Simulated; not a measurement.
# Timings for GeSi2H2F: HF and r²SCAN

GeSi2H2F (SMILES [F][Ge]#[Si][Si-3].[H+].[H+]) has 6 atoms, and is taken here with a charge of −1 and with spin multiplicity 1. A run at the r²SCAN-D4/def2-SVPD level (125 basis functions) took 3.9 s, on 2 threads of an Intel Xeon Platinum 8259CL (Cascade Lake).

Neighbour distances: Ge–Si 2.51 Å, Ge–F 2.06 Å, Si–Si 2.18 Å. No bond of normal length joins GeSi2F, H and H, which come within 2.23 Å. Single points, computed with an electronic-structure code. Each one ran with 2 threads of an Intel Xeon Platinum 8259CL (Cascade Lake).

| Method | Basis | Energy (hartree) | HOMO–LUMO gap (eV) | Wall time | Notes |
| --- | --- | --- | --- | --- | --- |
| r²SCAN-D4 | def2-SVPD (125 functions) | −2756.29856 | 0.27 | 3.9 s | no search from other starts |
| HF | STO-3G (43 functions) | −2721.49716 | – | 1.3 s |  |

No cost ratio is given, since the runs differ in settings.

The r²SCAN-D4/def2-SVPD run was launched with `dft run input.yaml --threads 2 --pin off --max-ram 4350MiB --events-out events.jsonl --progress --plain --runs-dir runs`.

Times are wall-clock times, each measured once on a host shared with other jobs, which makes it rough. The program was a development build of December 2026, and later builds may differ in speed. Unless noted, its times include a search for a lower state from other starts. Results belong to these settings; their convergence is not shown here.
